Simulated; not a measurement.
The cost of calculations on CH5BO2Se

CH5BO2Se (SMILES C[Se]B(O)O) has 10 atoms, and is taken here as neutral and with spin multiplicity 1. A run at the CCSD(T)/def2-TZVPP level (242 basis functions) took 3.8 s, on one NVIDIA H100 GPU and 2 threads of an AMD EPYC 7R13 (Zen 3). Every run below took under a minute.

Neighbour distances include: C–Se 1.95 Å, B–Se 1.96 Å, B–O 1.36 Å, O–H 0.96 Å. Single points, run with an electronic-structure code.

Method     Basis                       Energy (hartree)  Correlation energy (hartree)  HOMO–LUMO gap (eV)  Dipole (D)  Wall time  Hardware                                            Notes
PBE-D4     def2-TZVPP (242 functions)  −2617.58494       –                             4.71                0.62        4.5 s      2 threads, AMD EPYC 7R13 (Zen 3)                    also forces
r²SCAN-D4  def2-TZVPP (242 functions)  −2618.07269       –                             5.35                0.65        8.0 s      2 threads, AMD EPYC 7R13 (Zen 3)                    also forces
B3LYP-D4   def2-TZVPP (242 functions)  −2618.25056       –                             6.23                0.58        9.5 s      2 threads, AMD EPYC 7R13 (Zen 3)                    also forces
PBE0-D4    def2-TZVPP (242 functions)  −2617.67373       –                             6.76                –           6.5 s      2 threads, AMD EPYC 7R13 (Zen 3)
ωB97M-V    def2-TZVPP (242 functions)  −2617.98286       –                             10.62               0.66        15 s       2 threads, AMD EPYC 7R13 (Zen 3)                    also forces
B2PLYP     def2-TZVPP (242 functions)  −2617.65917       –                             –                   –           8.0 s      2 threads, AMD EPYC 7R13 (Zen 3)                    13 frozen orbitals
MP2        def2-QZVPP (467 functions)  −2616.70918       −1.38639                      –                   –           4.7 s      1 × NVIDIA H100 + 2 threads, AMD EPYC 7R13 (Zen 3)  13 frozen orbitals
CCSD(T)    def2-TZVPP (242 functions)  −2616.35431       −1.08895                      –                   –           3.8 s      1 × NVIDIA H100 + 2 threads, AMD EPYC 7R13 (Zen 3)  13 frozen orbitals

No ratio to PBE-D4/def2-TZVPP is drawn for the higher levels, because of different hardware or settings or possibly different loads on the hosts.

Neighbour distances at the start include: C–Se 1.96 Å, B–Se 1.96 Å, B–O 1.34 to 1.35 Å, O–H 0.96 Å. Geometry optimisation, run with an electronic-structure code. Settings: def2-TZVP (202 functions). PBE0-D4 took 42 s on one NVIDIA H100 GPU and 2 threads of an AMD EPYC 7R13 (Zen 3). Result: energy −2617.66977 hartree, dipole 0.61 D.

The CCSD(T)/def2-TZVPP run was launched with:
    dft run in.yaml --threads 2 --pin off --events-out ev --progress --plain --max-ram 22528MiB --backend cuda --devices 0, --max-vram 18GiB

Times are wall-clock times, each measured once on a shared host, where other jobs can slow it. Other jobs may have used the GPU too. The times of the program are those of a development build of December 2026. Unless noted, its times include a search for a lower state from other starts. Results belong to these settings; their convergence is not shown here.
